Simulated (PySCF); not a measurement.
How long does PBE0 take for C6H9NO?

C6H9NO (SMILES CC#CCN(C)C=O) has 17 atoms, and is taken here as neutral and with spin multiplicity 1. An NMR calculation at the PBE0/def2-SVP level (157 basis functions) needed 21 s in PySCF, on 1 thread of an Arm Neoverse V1.

Neighbour distances: C–O 1.21 Å, C–N 1.34 to 1.45 Å, C–C 1.20 to 1.45 Å, C–H 1.09 to 1.11 Å. NMR calculations, computed with PySCF 2.14.0 (with in-house routines). Settings: density fitting. Each one ran with 1 thread of an Arm Neoverse V1.

Method  Basis                      Mean C shielding (ppm)  Mean H shielding (ppm)  HOMO–LUMO gap (eV)  Wall time  Notes
B97-D   6-31++G** (198 functions)  134.0                   28.38                   5.17                43 s
PW91    6-311G** (198 functions)   120.6                   28.49                   5.34                44 s       also field gradients
PBE0    def2-SVP (157 functions)   133.5                   28.51                   7.95                21 s

No ratio to B97-D/6-31++G** is drawn for PBE0/def2-SVP, since the runs differ in settings.

Each time is the wall time of a single run on a shared host, where other jobs can slow it. Results belong to these settings; their convergence is not shown here.
